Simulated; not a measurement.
# Timings for Ti23O47Cl: r²SCAN and HSE06

The system is a supercell of composition Ti23O47Cl with a charge of +1 per cell. A run at the HSE06 level (71 atoms, 1×1×1 shifted k mesh) needed 17 s, on one NVIDIA GB200 GPU and 8 threads of an Arm Neoverse V2. Every run below took under a minute.

Cell: 71 atoms, edges of 9.183, 9.183 and 8.817 Å, angles of 90°, 10.47 Å³ per atom. Single points with forces, populations and analysis of states, computed with an electronic-structure code. Settings: a 1×1×1 shifted k mesh; no spin polarisation; symmetry off. Each run used one NVIDIA GB200 GPU and 8 threads of an Arm Neoverse V2.
- r²SCAN (plane waves to 500 eV with PAW): 3.3 s; gap 2.68 eV, largest force 0.404 eV/Å
- HSE06 (plane waves to 420 eV with PAW): 17 s; gap 3.88 eV, largest force 0.928 eV/Å

No ratio is drawn from the two times, since the runs differ in settings.

The HSE06 run was launched with `dft run in.yaml --threads 8 --pin off --max-ram 118750MiB --runs-dir r --events-out ev --progress --plain --backend cuda --devices 0, --max-vram 170GiB`.

Each time is the wall time of a single run on a host shared with other jobs, which makes it rough. Other jobs may have used the GPU too. The program was a development build of December 2026, and later builds may differ in speed. Gaps lie between the cell's highest filled and lowest empty level on the k mesh. The 1×1×1 mesh is coarse, and a denser one would cost more. The results hold for the settings shown, and need not be converged.
